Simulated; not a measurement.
# C3H8O2: results and run times by method

C3H8O2 (SMILES COC(C)O) has 13 atoms, and is taken here as neutral and with spin multiplicity 1. A run at the CCSD(T)/def2-TZVPP level (267 basis functions) took 4.2 min, on 4 threads of an Arm Neoverse V1. Every run below took under five minutes.

Neighbour distances: C–O 1.40 to 1.41 Å, C–C 1.51 Å, O–H 0.96 Å, C–H 1.09 to 1.10 Å. Single points, computed with an electronic-structure code. Each run used 4 threads of an Arm Neoverse V1.

| Method | Basis | Energy (hartree) | Correlation energy (hartree) | HOMO–LUMO gap (eV) | Dipole (D) | Wall time | Notes |
| --- | --- | --- | --- | --- | --- | --- | --- |
| LDA | def2-TZVPP (267 functions) | −267.48617 | – | 6.51 | – | 1.3 s |  |
| revPBE-D4 | def2-TZVPP (267 functions) | −269.62377 | – | 6.54 | – | 2.1 s |  |
| B97M-V | def2-TZVPP (267 functions) | −269.63976 | – | 7.25 | – | 10 s |  |
| r²SCAN-D4 | def2-TZVPP (267 functions) | −269.53792 | – | 7.62 | 0.43 | 5.0 s | also forces |
| BHLYP-D4 | def2-TZVPP (267 functions) | −269.54134 | – | 11.23 | – | 3.2 s |  |
| HSE06-D4 | def2-TZVPP (267 functions) | −269.37021 | – | 8.24 | – | 3.2 s |  |
| PBE0-D4 | def2-TZVPP (267 functions) | −269.38486 | – | 9.02 | – | 3.0 s |  |
| B2PLYP | def2-TZVPP (267 functions) | −269.47343 | – | – | – | 6.0 s | 5 frozen orbitals |
| MP2 | def2-QZVPP (525 functions) | −269.17770 | −1.07500 | – | – | 30 s | 5 frozen orbitals |
| RPA@PBE | def2-TZVPP (267 functions) | −269.64802 | −1.61320 | – | – | 6.5 s | 5 frozen orbitals |
| CCSD(T) | def2-TZVPP (267 functions) | −269.16948 | −1.07953 | – | – | 4.2 min | 5 frozen orbitals |

On like hardware and at like settings, B2PLYP/def2-TZVPP took about 4.6 times as long as LDA/def2-TZVPP, RPA@PBE/def2-TZVPP about 5.0 times and CCSD(T)/def2-TZVPP about 190 times. No ratio to LDA/def2-TZVPP is drawn for r²SCAN-D4/def2-TZVPP or MP2/def2-QZVPP, since the runs differ in settings.

The CCSD(T)/def2-TZVPP run was launched with `dft run in.yaml --threads 4 --pin off --events-out ev --progress --plain --max-ram 10444MiB`.

Times are wall-clock times, each measured once on a host shared with other jobs, which makes it rough. The program was a development build of December 2026, and later builds may differ in speed. Unless noted, its times include a search for a lower state from other starts. Results belong to these settings; their convergence is not shown here.
